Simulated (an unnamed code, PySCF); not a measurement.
# The cost of calculations on C5H11N

C5H11N (SMILES CC=NCCC) has 17 atoms, and is taken here as neutral and with spin multiplicity 1. A run at the CCSD(T)/def2-SVP level (139 basis functions) took 22 s in the unnamed code, on 4 threads of an Arm Neoverse V2.

Neighbour distances: C–N 1.28 to 1.45 Å, C–C 1.50 to 1.54 Å, C–H 1.11 to 1.12 Å. Single points, computed with the unnamed code. Hardware for each run: 4 threads of an Arm Neoverse V2.

| Method | Basis | Energy (hartree) | Correlation energy (hartree) | Wall time | Notes |
| --- | --- | --- | --- | --- | --- |
| MP2 | def2-TZVPP (340 functions) | −251.33596 | −1.06802 | 6.9 s | 6 frozen orbitals |
| CCSD(T) | def2-SVP (139 functions) | −250.97245 | −0.97941 | 22 s | 6 frozen orbitals |

No cost ratio is given, since the runs differ in settings.

Another geometry was used too. Neighbour distances: C–N 1.25 to 1.43 Å, C–C 1.49 to 1.53 Å, C–H 1.09 to 1.10 Å. TDDFT calculation with polarisability and fields on a grid, computed with PySCF 2.14.0 (with in-house routines). Settings: def2-SVPD (208 functions); density fitting; PBE0 (6 singlets and 2 triplets). Result: lowest singlet excitation 5.17 eV, HOMO–LUMO gap 7.15 eV.

Neighbour distances: C–N 1.25 to 1.43 Å, C–C 1.49 to 1.53 Å, C–H 1.09 to 1.10 Å. Single point, computed with the unnamed code. Settings: def2-SVP (139 functions); no search from other starts. r²SCAN-D4 took 1.7 s on 4 threads of an Arm Neoverse V2. Result: energy −251.54556 hartree.

The CCSD(T)/def2-SVP run was launched with `dft run input.yaml --threads 4 --pin off --max-ram 8700MiB --events-out events.jsonl --progress --plain --runs-dir runs`.

Times are wall-clock times, each measured once on a host shared with other jobs, which makes it rough. The unnamed code was a development build of December 2026, and later builds may differ in speed. Unless noted, its times include a search for a lower state from other starts. The results hold for the settings shown, and need not be converged.
